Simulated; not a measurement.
# C6H14S: results and run times by method

C6H14S has 21 atoms, and is taken here with a charge of +1 and with spin multiplicity 2. A run at the MP2/def2-QZVPP level (832 basis functions) took 11 s, on one NVIDIA H100 GPU and 2 threads of an AMD EPYC 7R13 (Zen 3). Every run below took under a minute.

Neighbour distances: C–S 1.81 to 1.83 Å, C–C 1.52 Å, C–H 1.09 to 1.10 Å. Single points, computed with an electronic-structure code. Settings: unrestricted. Each run used one NVIDIA H100 GPU and 2 threads of an AMD EPYC 7R13 (Zen 3).

| Method | Basis | Energy (hartree) | Correlation energy (hartree) | Wall time | Notes |
| --- | --- | --- | --- | --- | --- |
| PBE-D4 | def2-TZVPP (424 functions) | −634.57399 | – | 5.5 s |  |
| r²SCAN-D4 | def2-TZVPP (424 functions) | −634.89895 | – | 4.1 s |  |
| B3LYP-D4 | def2-TZVPP (424 functions) | −635.12415 | – | 3.0 s |  |
| PBE0-D4 | def2-TZVPP (424 functions) | −634.65036 | – | 2.8 s |  |
| ωB97M-V | def2-TZVPP (424 functions) | −634.90029 | – | 8.0 s |  |
| B2PLYP | def2-TZVPP (424 functions) | −634.70625 | – | 6.0 s | 11 frozen orbitals |
| MP2 | def2-TZVPP (424 functions) | −633.93037 | −1.20163 | 3.4 s | 11 frozen orbitals |
| MP2 | def2-QZVPP (832 functions) | −634.03122 | −1.27997 | 11 s | 11 frozen orbitals |

No ratio to PBE-D4/def2-TZVPP is drawn for the higher levels, because of different settings or searches for a lower state.

The MP2/def2-QZVPP run was launched with `dft run in.yaml --threads 2 --pin off --events-out ev --progress --plain --max-ram 22528MiB --backend cuda --devices 0, --max-vram 18GiB`.

Each time is the wall time of a single run on a host shared with other jobs, which makes it rough. Other jobs may have used the GPU too. The program was a development build of December 2026, and later builds may differ in speed. Unless noted, its times include a search for a lower state from other starts. Results belong to these settings; their convergence is not shown here.
